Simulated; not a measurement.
# What PBEsol and HSE06 cost for NbPb31S32

The system is a supercell of composition NbPb31S32 with a charge of +1 per cell. A run at the HSE06 level (64 atoms, 1×1×1 shifted k mesh) took 43 s, on one NVIDIA GB200 GPU and 8 threads of an Arm Neoverse V2. Every run below took under a minute.

Cell: 64 atoms, edges of 11.800 Å, angles of 90°, 25.67 Å³ per atom. Single point with forces, populations and analysis of states, computed with an electronic-structure code. Settings: plane waves to 420 eV with PAW; a 1×1×1 shifted k mesh; no spin polarisation; symmetry off. HSE06 took 43 s on one NVIDIA GB200 GPU and 8 threads of an Arm Neoverse V2. Result: gap 0.67 eV, largest force 0.505 eV/Å.

The forces show that the atoms are well away from equilibrium.

Starting cell: 64 atoms, edges of 11.800 Å, angles of 90°, 25.67 Å³ per atom. Its atoms' positions may differ from those above. Relaxation of the atoms, run with an electronic-structure code. Further output: populations. Settings: plane waves to 420 eV with PAW; a 1×1×1 shifted k mesh; no spin polarisation; symmetry off. PBEsol took 12 s on one NVIDIA GB200 GPU and 8 threads of an Arm Neoverse V2. Result: gap 0.10 eV.

The HSE06 run was launched with `dft run in.yaml --threads 8 --pin off --max-ram 118750MiB --runs-dir r --events-out ev --progress --plain --backend cuda --devices 0, --max-vram 170GiB`.

Times are wall-clock times, each measured once on a shared host, where other jobs can slow it. Other jobs may have used the GPU too. The times of the program are those of a development build of December 2026. Gaps lie between the cell's highest filled and lowest empty level on the k mesh. The results hold for the settings shown, and need not be converged.
